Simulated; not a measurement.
# C5H7NS2: results and run times by method

C5H7NS2 (SMILES CCc1ncsc1S) has 15 atoms, and is taken here as neutral and with spin multiplicity 1. A run at the CCSD(T)/def2-SVP level (155 basis functions) took 44 s, on 4 threads of an Arm Neoverse V1. Every run below took under a minute.

Neighbour distances include: C–S 1.74 to 1.77 Å, C–N 1.30 to 1.38 Å, C–C 1.38 to 1.53 Å, S–H 1.36 Å. Single points, run with an electronic-structure code. Each run used 4 threads of an Arm Neoverse V1.
- PBE0 (def2-SVPD, 230 functions; also forces): 8.4 s; energy −1044.90032 hartree, HOMO–LUMO gap 5.90 eV, dipole 0.85 D
- MP2 (def2-TZVPP, 368 functions; 16 frozen orbitals): 14 s; energy −1044.39579 hartree, correlation energy −1.37218 hartree
- CCSD(T) (def2-SVP, 155 functions; 16 frozen orbitals): 44 s; energy −1043.68222 hartree, correlation energy −1.21335 hartree

No ratio to PBE0/def2-SVPD is drawn for MP2/def2-TZVPP or CCSD(T)/def2-SVP, since the runs differ in settings.

Another geometry was used too. Neighbour distances include: C–S 1.74 to 1.75 Å, C–N 1.28 to 1.36 Å, C–C 1.37 to 1.53 Å, S–H 1.33 Å. Single point, computed with an electronic-structure code. Settings: def2-SVP (155 functions); no search from other starts. r²SCAN-D4 took 2.5 s on 4 threads of an Arm Neoverse V1. Result: energy −1045.24668 hartree.

The CCSD(T)/def2-SVP run was launched with `dft run input.yaml --threads 4 --pin off --max-ram 7830MiB --events-out events.jsonl --progress --plain --runs-dir runs`.

Each time is the wall time of a single run on a host shared with other jobs, which makes it rough. The times of the program are those of a development build of December 2026. Unless noted, its times include a search for a lower state from other starts. The results hold for the settings shown, and need not be converged.
